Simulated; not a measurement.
# CaGa95N96 at 2 levels of theory: results, times and hardware

The system is a supercell of composition CaGa95N96 with a charge of +1 per cell. A run at the HSE06 level (192 atoms, 1×1×1 shifted k mesh) took 9.3 min, on one NVIDIA GB200 GPU and 8 threads of an Arm Neoverse V2.

Cell: 192 atoms, edges of 12.731, 16.538 and 10.371 Å, angles of 90°, 11.37 Å³ per atom. Single point with forces, populations and analysis of states, computed with an electronic-structure code. Settings: plane waves to 420 eV with PAW; a 1×1×1 shifted k mesh; spin-polarised; symmetry off. HSE06 took 9.3 min on one NVIDIA GB200 GPU and 8 threads of an Arm Neoverse V2. Result: gap 0.23 eV, largest force 0.652 eV/Å, net moment 2.00 μB.

At one k point in this cell, the results of HSE06 may be off. The forces show that the atoms are well away from equilibrium.

Starting cell: 192 atoms, edges of 12.731, 16.538 and 10.371 Å, angles of 90°, 11.37 Å³ per atom. Its atoms' positions may differ from those above. Relaxation of the atoms, run with an electronic-structure code. Further output: populations. Settings: plane waves to 420 eV with PAW; a 1×1×1 shifted k mesh; spin-polarised; symmetry off. PBEsol took 23 s on one NVIDIA GB200 GPU and 8 threads of an Arm Neoverse V2. Result: no gap, net moment 1.14 μB.

The HSE06 run was launched with `dft run in.yaml --threads 8 --pin off --max-ram 118750MiB --runs-dir r --events-out ev --progress --plain --backend cuda --devices 0, --max-vram 170GiB`.

Each time is the wall time of a single run on a shared host, where other jobs can slow it. Other jobs may have used the GPU too. The times of the program are those of a development build of December 2026. With spin, its times can include a search for a lower state. Gaps lie between the cell's highest filled and lowest empty level on the k mesh. The 1×1×1 mesh is coarse, and a denser one would cost more. The results hold for the settings shown, and need not be converged.
